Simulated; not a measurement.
# C2H8SSi: results and run times by method

C2H8SSi (SMILES [SiH3]CCS) has 12 atoms, and is taken here as neutral and with spin multiplicity 1. A run at the CCSD(T)/def2-TZVPP level (258 basis functions) took 87 s, on 4 threads of an Arm Neoverse V2. Every run below took under five minutes.

Neighbour distances include: C–S 1.82 Å, Si–C 1.88 Å, C–C 1.52 Å, S–H 1.34 Å. Single points, computed with an electronic-structure code. Each one ran with 4 threads of an Arm Neoverse V2.

| Method | Basis | Energy (hartree) | Correlation energy (hartree) | HOMO–LUMO gap (eV) | Dipole (D) | Wall time | Notes |
| --- | --- | --- | --- | --- | --- | --- | --- |
| LDA | def2-TZVPP (258 functions) | −765.43409 | – | 4.87 | – | 1.1 s |  |
| BLYP-D4 | def2-TZVPP (258 functions) | −768.71192 | – | 4.87 | – | 1.7 s |  |
| B97M-V | def2-TZVPP (258 functions) | −768.58212 | – | 5.47 | – | 7.0 s |  |
| r²SCAN-D4 | def2-TZVPP (258 functions) | −768.65031 | – | 5.57 | 1.11 | 4.0 s | also forces |
| HSE06-D4 | def2-TZVPP (258 functions) | −768.37989 | – | 6.30 | – | 2.7 s |  |
| LC-ωPBE | def2-TZVPP (258 functions) | −768.50625 | – | 12.01 | – | 2.1 s |  |
| PBE0-D4 | def2-TZVPP (258 functions) | −768.40003 | – | 7.08 | – | 2.4 s |  |
| B2PLYP | def2-TZVPP (258 functions) | −768.42537 | – | – | – | 4.1 s | 12 frozen orbitals |
| MP2 | def2-QZVPP (494 functions) | −767.63860 | −0.70875 | – | – | 18 s | 12 frozen orbitals |
| RPA@PBE | def2-TZVPP (258 functions) | −768.02854 | −1.17293 | – | – | 3.8 s | 12 frozen orbitals |
| CCSD(T) | def2-TZVPP (258 functions) | −767.65773 | −0.75226 | – | – | 87 s | 12 frozen orbitals |

At the same numerical settings on the same kind of machine, B2PLYP/def2-TZVPP took about 3.9 times as long as LDA/def2-TZVPP, RPA@PBE/def2-TZVPP about 3.6 times and CCSD(T)/def2-TZVPP about 82 times. No ratio to LDA/def2-TZVPP is drawn for r²SCAN-D4/def2-TZVPP or MP2/def2-QZVPP, since the runs differ in settings.

The CCSD(T)/def2-TZVPP run was launched with `dft run in.yaml --threads 4 --pin off --events-out ev --progress --plain --max-ram 10444MiB`.

Each time is the wall time of a single run on a shared host, where other jobs can slow it. The program was a development build of December 2026, and later builds may differ in speed. Unless noted, its times include a search for a lower state from other starts. Results belong to these settings; their convergence is not shown here.
